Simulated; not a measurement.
# Timings for W17GaS36: PBE, HSE06 and more

The system is a supercell of composition W17GaS36 with a charge of +1 per cell. A run at the HSE06 level (54 atoms, 1×1×1 shifted k mesh) needed 23 s, on one NVIDIA H100 GPU and 2 threads of an AMD EPYC 7R13 (Zen 3), building on an earlier run. Every run below took under a minute.

Cell: 54 atoms, edges of 9.381, 9.381 and 12.165 Å, angles of 90°, 90° and 120°, 17.17 Å³ per atom. Single points with forces, run with an electronic-structure code. Settings: a 1×1×1 shifted k mesh; no spin polarisation. Each run used one NVIDIA H100 GPU and 2 threads of an AMD EPYC 7R13 (Zen 3).
- LDA (plane waves to 420 eV with PAW (an earlier set)): 3.4 s; gap 0.21 eV, largest force 0.448 eV/Å
- PBE (plane waves to 550 eV with PAW (an earlier set)): 4.6 s; gap 0.22 eV, largest force 0.012 eV/Å
- r²SCAN (plane waves to 500 eV with PAW (an earlier set)): 5.2 s; gap 0.28 eV, largest force 0.339 eV/Å
- HSE06 (plane waves to 420 eV with PAW (an earlier set); started from an earlier run; also populations and analysis of states): 23 s; largest force 0.571 eV/Å

No ratio to PBE is drawn for r²SCAN or HSE06, since the runs differ in settings. At one k point in this cell, the results of HSE06 may be off.

Each time is the wall time of a single run on a host shared with other jobs, which makes it rough. Other jobs may have used the GPU too. The times of the program are those of a development build of December 2026. Gaps lie between the cell's highest filled and lowest empty level on the k mesh. The 1×1×1 mesh is coarse, and a denser one would cost more. Results belong to these settings; their convergence is not shown here.
